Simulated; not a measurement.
# Cd17Te15: results and run times by method

The system is a supercell of composition Cd17Te15 with a charge of +1 per cell. A run at the HSE06 level (32 atoms, 1×1×1 shifted k mesh) finished in 1.7 min, on one NVIDIA H100 GPU and 2 threads of an AMD EPYC 7R13 (Zen 3), building on an earlier run. Every run below took under five minutes.

Cell: 32 atoms, edges of 11.356 Å, angles of 109.5°, 35.23 Å³ per atom. Single points with forces, run with an electronic-structure code. Settings: a 1×1×1 shifted k mesh; spin-polarised; total moment held. Each one ran with one NVIDIA H100 GPU and 2 threads of an AMD EPYC 7R13 (Zen 3).

| Method | Basis | Gap (eV) | Largest force (eV/Å) | Net moment (μB) | Wall time | Notes |
| --- | --- | --- | --- | --- | --- | --- |
| PBE | PAW (an earlier set), 550 eV | 0.26 | 0.017 | 1.00 | 17 s |  |
| r²SCAN | PAW (an earlier set), 500 eV | 0.48 | 0.031 | 1.00 | 5.0 s |  |
| HSE06 | PAW (an earlier set), 420 eV | – | 0.153 | – | 1.7 min | started from an earlier run; also populations, field gradients and analysis of states |

No ratio to PBE is drawn for r²SCAN or HSE06, since the runs differ in settings. At one k point in this cell, the results of HSE06 may be off.

Each time is the wall time of a single run on a shared host, where other jobs can slow it. Other jobs may have used the GPU too. The program was a development build of December 2026, and later builds may differ in speed. With spin, its times can include a search for a lower state. Gaps lie between the cell's highest filled and lowest empty level on the k mesh. Results belong to these settings; their convergence is not shown here.
